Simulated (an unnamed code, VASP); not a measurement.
How long does r²SCAN take for CoAs3?

The system is a crystal of composition CoAs3. A run at the r²SCAN level (8 atoms, 7×7×7 k mesh) needed 10 min in VASP, with 1 MPI rank on an AMD EPYC 7R13 (Zen 3).

Starting cell: 8 atoms, space group Pm-3n, edges of 5.117 Å, angles of 90°, 16.75 Å³ per atom. Relaxation of cell and atoms, run with the unnamed code. Settings: plane waves to 420 eV with PAW; an 8×8×8 k mesh; no spin polarisation; PBE. Result: relaxed volume 16.69 Å³/atom, no gap.

Another cell: 8 atoms, space group Pm-3n, edges of 5.270 Å, angles of 90°, 18.30 Å³ per atom. Single point with fields on a grid, computed with VASP 6.6.1. Settings: plane waves to 660 eV with PAW (As, Co); a 7×7×7 k mesh; no spin polarisation. r²SCAN took 10 min with 1 MPI rank on an AMD EPYC 7R13 (Zen 3). Result: no gap, pressure −9.5 GPa.

The time of r²SCAN includes a first step with PBE, which took 2.5 min. A busy host probably lengthened the run of r²SCAN.

Each step of the r²SCAN run was launched with:
    mpirun -np 1 vasp_std > vasp.out

Each time is the wall time of a single run on a host shared with other jobs, which makes it rough. The results hold for the settings shown, and need not be converged.
